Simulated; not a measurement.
# How long does PBE0 take for Ga4H7?

Ga4H7 has 11 atoms, and is taken here with a charge of +1 and with spin multiplicity 1. A run at the PBE0-D4/def2-TZVP level (234 basis functions) finished in 6.0 s, on 4 threads of an Arm Neoverse V2. Every run below took under ten seconds.

Neighbour distances: Ga–Ga 2.43 to 2.86 Å, Ga–H 1.56 to 1.83 Å. Single points, computed with an electronic-structure code. Settings: def2-TZVP (234 functions); no search from other starts. Each one ran with 4 threads of an Arm Neoverse V2.

| Method | Energy (hartree) | HOMO–LUMO gap (eV) | Wall time | Notes |
| --- | --- | --- | --- | --- |
| PBE-D4 | −7702.15767 | 1.81 | 3.2 s | started from an earlier run |
| CAM-B3LYP-D4 | −7703.78376 | 5.31 | 8.0 s | started from an earlier run |
| PBE0-D4 | −7702.31438 | 3.32 | 6.0 s |  |

No ratio to PBE-D4 is drawn for CAM-B3LYP-D4 or PBE0-D4, because of different settings or a start from an earlier run.

The PBE0-D4 run was launched with `dft run in.yaml --threads 4 --pin off --events-out ev --progress --plain --max-ram 4787MiB`.

Times are wall-clock times, each measured once on a shared host, where other jobs can slow it. The program was a development build of December 2026, and later builds may differ in speed. The results hold for the settings shown, and need not be converged.
